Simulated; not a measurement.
# GaClF at 11 levels of theory: results, times and hardware

GaClF has 3 atoms, and is taken here with a charge of +1 and with spin multiplicity 1. A run at the CCSD(T)/def2-TZVPP level (121 basis functions) finished in 7.8 s, on 1 thread of an Arm Neoverse V2. Every run below took under ten seconds.

Neighbour distances: Ga–Cl 2.03 Å, Ga–F 1.68 Å. Single points, computed with an electronic-structure code. Settings: def2-TZVPP (121 functions). Each run used 1 thread of an Arm Neoverse V2.

| Method | Energy (hartree) | Correlation energy (hartree) | Wall time | Notes |
| --- | --- | --- | --- | --- |
| PBE | −2484.13737 | – | 1.4 s |  |
| SVWN5 | −2479.58063 | – | 0.86 s |  |
| r²SCAN | −2484.62395 | – | 4.5 s |  |
| HF | −2482.02611 | – | 1.4 s |  |
| B3LYP | −2484.76640 | – | 2.4 s |  |
| PBE0-D4 | −2484.20879 | – | 2.3 s |  |
| ωB97M-V | −2484.56044 | – | 7.2 s |  |
| B2PLYP | −2484.16553 | – | 3.9 s | 15 frozen orbitals |
| MP2 | −2482.65519 | −0.62906 | 1.8 s | 15 frozen orbitals |
| RPA@PBE | −2482.92831 | −0.96167 | 3.6 s | 15 frozen orbitals |
| CCSD(T) | −2482.68657 | −0.66044 | 7.8 s | 15 frozen orbitals |

On like hardware and at like settings, B2PLYP took about 2.7 times as long as PBE, MP2 about 1.2 times and RPA@PBE about 2.5 times. No ratio to PBE is drawn for CCSD(T), since the runs differ in settings. MP2 gives 95 % of the correlation energy of CCSD(T).

The CCSD(T) run was launched with `dft run run.yaml --threads 1 --pin off --max-ram 3480MiB --events-out events.jsonl --progress --plain --runs-dir runs`.

Times are wall-clock times, each measured once on a shared host, where other jobs can slow it. The program was a development build of December 2026, and later builds may differ in speed. Unless noted, its times include a search for a lower state from other starts. Results belong to these settings; their convergence is not shown here.
